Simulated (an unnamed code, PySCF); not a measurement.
# C3H3NS: results and run times by method

C3H3NS (SMILES CC(=S)C#N) has 8 atoms, and is taken here as neutral and with spin multiplicity 1. A run at the CCSD(T)/def2-SVP level (89 basis functions) finished in 4.8 s in the unnamed code, on 2 threads of an Intel Xeon at 2.7 GHz.

Neighbour distances: C–S 1.63 Å, C–N 1.16 Å, C–C 1.44 to 1.50 Å, C–H 1.10 Å. Single points, computed with the unnamed code. Hardware for each run: 2 threads of an Intel Xeon at 2.7 GHz.

| Method | Basis | Energy (hartree) | Correlation energy (hartree) | Wall time | Notes |
| --- | --- | --- | --- | --- | --- |
| MP2 | def2-TZVPP (208 functions) | −568.20175 | −0.83687 | 5.1 s | 9 frozen orbitals |
| CCSD(T) | def2-SVP (89 functions) | −567.77748 | −0.74409 | 4.8 s | 9 frozen orbitals |

No cost ratio is given, since the runs differ in settings.

Another geometry was used too. Neighbour distances: C–S 1.63 Å, C–N 1.15 Å, C–C 1.41 to 1.49 Å, C–H 1.09 Å. TDDFT calculation with polarisability, computed with PySCF 2.14.0 (with in-house routines). Settings: def2-SVPD (131 functions); density fitting; PBE0 (6 singlets and 2 triplets). Result: lowest singlet excitation 2.04 eV, HOMO–LUMO gap 3.78 eV.

Neighbour distances: C–S 1.63 Å, C–N 1.15 Å, C–C 1.41 to 1.49 Å, C–H 1.09 Å. Single point, computed with the unnamed code. Settings: def2-SVP (89 functions); no search from other starts. r²SCAN-D4 took 1.3 s on 2 threads of an Intel Xeon at 2.7 GHz. Result: energy −568.64264 hartree.

The CCSD(T)/def2-SVP run was launched with `dft run input.yaml --threads 2 --pin off --max-ram 4350MiB --events-out events.jsonl --progress --plain --runs-dir runs`.

Each time is the wall time of a single run on a shared host, where other jobs can slow it. The unnamed code was a development build of December 2026, and later builds may differ in speed. Unless noted, its times include a search for a lower state from other starts. The results hold for the settings shown, and need not be converged.
